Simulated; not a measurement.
# The cost of calculations on C5H5NO

C5H5NO (SMILES C=CC1(C#N)CO1) has 12 atoms, and is taken here as neutral and with spin multiplicity 1. A run at the CCSD(T)/def2-SVP level (123 basis functions) took 40 s, on 2 threads of an Intel Xeon at 2.5 GHz (Skylake/Cascade Lake). Every run below took under a minute.

Neighbour distances: C–O 1.41 to 1.43 Å, C–N 1.16 Å, C–C 1.33 to 1.49 Å, C–H 1.09 to 1.10 Å. Single points, run with an electronic-structure code. Each run used 2 threads of an Intel Xeon at 2.5 GHz (Skylake/Cascade Lake).

| Method | Basis | Energy (hartree) | Correlation energy (hartree) | Wall time | Notes |
| --- | --- | --- | --- | --- | --- |
| MP2 | def2-TZVPP (287 functions) | −322.81190 | −1.21227 | 26 s | 7 frozen orbitals |
| CCSD(T) | def2-SVP (123 functions) | −322.29934 | −1.07166 | 40 s | 7 frozen orbitals |

No ratio is drawn from the two times, since the runs differ in settings.

Another geometry was used too. Neighbour distances: C–O 1.39 to 1.41 Å, C–N 1.14 Å, C–C 1.32 to 1.49 Å, C–H 1.08 Å. Single point, computed with an electronic-structure code. Settings: def2-SVP (123 functions); no search from other starts. r²SCAN-D4 took 4.5 s on 2 threads of an Intel Xeon at 2.5 GHz (Skylake/Cascade Lake). Result: energy −322.99291 hartree, HOMO–LUMO gap 5.64 eV.

The CCSD(T)/def2-SVP run was launched with `dft run input.yaml --threads 2 --pin off --max-ram 5220MiB --events-out events.jsonl --progress --plain --runs-dir runs`.

Each time is the wall time of a single run on a host shared with other jobs, which makes it rough. The times of the program are those of a development build of December 2026. Unless noted, its times include a search for a lower state from other starts. Results belong to these settings; their convergence is not shown here.
